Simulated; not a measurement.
# How long does CCSD(T) take for CH6NNaOSi?

CH6NNaOSi has 11 atoms, and is taken here as neutral and with spin multiplicity 1. A run at the CCSD(T)/def2-SVP level (105 basis functions) needed 11 s, on 2 threads of an Arm Neoverse V1.

Neighbour distances include: Na–Si 2.81 Å, Si–O 1.59 Å, Si–N 1.84 Å, Na–O 2.08 Å. Single points, computed with an electronic-structure code. Hardware for each run: 2 threads of an Arm Neoverse V1.

| Method | Basis | Energy (hartree) | Correlation energy (hartree) | HOMO–LUMO gap (eV) | Dipole (D) | Wall time | Notes |
| --- | --- | --- | --- | --- | --- | --- | --- |
| PBE0 | def2-TZVPD (246 functions) | −623.23956 | – | 5.25 | 6.99 | 11 s | also forces |
| MP2 | def2-TZVPP (251 functions) | −622.57698 | −0.93713 | – | – | 6.6 s | 9 frozen orbitals |
| CCSD(T) | def2-SVP (105 functions) | −621.94260 | −0.67342 | – | – | 11 s | 9 frozen orbitals |

No ratio to PBE0/def2-TZVPD is drawn for MP2/def2-TZVPP or CCSD(T)/def2-SVP, since the runs differ in settings.

Another geometry was used too. Neighbour distances include: Na–Si 2.78 Å, Si–O 1.56 Å, Si–N 1.80 Å, Na–O 1.90 Å. Single point, run with an electronic-structure code. Settings: def2-SVP (105 functions); no search from other starts. r²SCAN-D4 took 2.1 s on 2 threads of an Arm Neoverse V1. Result: energy −623.13186 hartree.

The CCSD(T)/def2-SVP run was launched with `dft run input.yaml --threads 2 --pin off --max-ram 4350MiB --events-out events.jsonl --progress --plain --runs-dir runs`.

Times are wall-clock times, each measured once on a shared host, where other jobs can slow it. The times of the program are those of a development build of December 2026. Unless noted, its times include a search for a lower state from other starts. The results hold for the settings shown, and need not be converged.
